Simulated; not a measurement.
# What PBE and CCSD(T) cost for CH8OSi

CH8OSi has 11 atoms, and is taken here as neutral and with spin multiplicity 1. A run at the CCSD(T)/def2-TZVPP level (216 basis functions) took 49 s, on 4 threads of an Arm Neoverse V1. Every run below took under a minute.

Neighbour distances: Si–C 1.87 Å, Si–H 1.49 Å, O–H 0.96 Å, C–H 1.09 Å. No bond of normal length joins CH6Si and H2O, which come within 2.59 Å. The geometry need not be a minimum. Single points, computed with an electronic-structure code. Hardware for each run: 4 threads of an Arm Neoverse V1.

| Method | Basis | Energy (hartree) | Correlation energy (hartree) | HOMO–LUMO gap (eV) | Wall time | Notes |
| --- | --- | --- | --- | --- | --- | --- |
| LDA | def2-TZVPP (216 functions) | −405.54860 | – | – | 0.86 s |  |
| PBE-D4 | def2-TZVPP (216 functions) | −407.39791 | – | – | 1.3 s |  |
| B97M-V | def2-TZVPP (216 functions) | −407.59860 | – | – | 6.0 s |  |
| r²SCAN-D4 | def2-TZVPP (216 functions) | −407.60233 | – | – | 2.9 s |  |
| HF | STO-3G (27 functions) | −401.46767 | – | – | 0.10 s |  |
| B3LYP-D4 | def2-TZVPP (216 functions) | −407.73938 | – | – | 1.6 s |  |
| PBE0-D4 | def2-TZVPP (216 functions) | −407.44027 | – | 9.48 | 1.6 s |  |
| ωB97M-V | def2-TZVPP (216 functions) | −407.60552 | – | – | 6.0 s |  |
| PBE-QIDH | def2-TZVPP (216 functions) | −407.33908 | – | – | 3.1 s | 7 frozen orbitals |
| MP2 | def2-QZVPP (424 functions) | −407.02434 | −0.62493 | – | 13 s | 7 frozen orbitals |
| RPA@PBE | def2-TZVPP (216 functions) | −407.35661 | −1.00859 | – | 3.5 s | 7 frozen orbitals |
| CCSD(T) | def2-TZVPP (216 functions) | −407.03118 | −0.64686 | – | 49 s | 7 frozen orbitals |

On like hardware and at like settings, PBE-QIDH/def2-TZVPP took about 2.4 times as long as PBE-D4/def2-TZVPP, RPA@PBE/def2-TZVPP about 2.7 times and CCSD(T)/def2-TZVPP about 37 times. No ratio to PBE-D4/def2-TZVPP is drawn for MP2/def2-QZVPP, since the runs differ in settings.

The CCSD(T)/def2-TZVPP run was launched with `dft run in.yaml --threads 4 --pin off --events-out ev --progress --plain --max-ram 9574MiB`.

Times are wall-clock times, each measured once on a host shared with other jobs, which makes it rough. The times of the program are those of a development build of December 2026. Unless noted, its times include a search for a lower state from other starts. The results hold for the settings shown, and need not be converged.
